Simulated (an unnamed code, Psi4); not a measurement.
SiSbH3F: results and run times by method

SiSbH3F (SMILES [F][Sb][SiH3]) has 6 atoms, and is taken here as neutral and with spin multiplicity 2. A run at the CCSD(T)/def2-SVPD level (103 basis functions) took 3.7 min in the unnamed code, on 1 thread of an Arm Neoverse V1.

Neighbour distances: Si–Sb 2.58 Å, Sb–F 1.93 Å, Si–H 1.49 Å. Single points, computed with the unnamed code. Settings: def2-SVPD (103 functions); unrestricted; core potential. Each run used 1 thread of an Arm Neoverse V1.

Method   Energy (hartree)  Correlation energy (hartree)  Wall time  Notes
PBE      −630.97685        –                             15 s
SVWN5    −629.04984        –                             9.0 s
r²SCAN   −631.25341        –                             40 s
HF       −629.22515        –                             7.8 s
B3LYP    −631.33428        –                             23 s
PBE0     −631.01584        –                             23 s
MP2      −629.63358        −0.40843                      8.4 s      10 frozen orbitals
CCSD(T)  −629.68263        −0.45748                      3.7 min    10 frozen orbitals

No ratio to PBE is drawn for the higher levels, because of different settings or searches for a lower state. MP2 gives 89 % of the correlation energy of CCSD(T).

The geometry is the same as above. Single points, run with Psi4 1.11. Settings: def2-SVPD (103 functions); unrestricted; core potential. Each run used 1 thread of an Intel Xeon Platinum 8488C (Sapphire Rapids).

Method   Energy (hartree)  Dipole (D)  Notes
ωB97M-V  −631.13409        2.46
B2PLYP   −630.75217        –           10 frozen orbitals; density fitting for correlation

The CCSD(T) run was launched with:
    dft run job.yaml --threads 1 --pin off --max-ram 2610MiB --events-out events.jsonl --progress --plain --runs-dir runs

Each time is the wall time of a single run on a shared host, where other jobs can slow it. The times of the unnamed code are those of a development build of December 2026. Unless noted, its times include a search for a lower state from other starts. Results belong to these settings; their convergence is not shown here.
